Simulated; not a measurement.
# What PBE and r²SCAN cost for BSi4N3

The system is a periodic cell of composition BSi4N3. A run at the r²SCAN level (8 atoms, 14×14×2 k mesh) finished in 4.9 min, on 1 thread of an Intel Xeon 6975P-C (Granite Rapids).

Cell: 8 atoms, edges of 2.746, 2.746 and 16.881 Å, angles of 90.6°, 90.3° and 120°, 13.78 Å³ per atom. Single points with forces, stress, bands on a path, DOS, Bader charges, populations and fields on a grid, computed with an electronic-structure code. Settings: a 14×14×2 k mesh; no spin polarisation. Hardware for each run: 1 thread of an Intel Xeon 6975P-C (Granite Rapids).

| Method | Basis | Gap (eV) | Pressure (GPa) | Largest force (eV/Å) | Wall time |
| --- | --- | --- | --- | --- | --- |
| PBE | PAW, 420 eV | none | 0.0 | 0.009 | 3.2 min |
| r²SCAN | PAW, 500 eV | none | −2.6 | 0.563 | 4.9 min |

No ratio is drawn from the two times, since the runs differ in settings.

The r²SCAN run was launched with `dft run input.yaml --threads 1 --pin off --max-ram 2560MiB --backend cpu --events-out ev --progress --plain --runs-dir out`.

Times are wall-clock times, each measured once on a host shared with other jobs, which makes it rough. The times of the program are those of a development build of December 2026. Results belong to these settings; their convergence is not shown here.
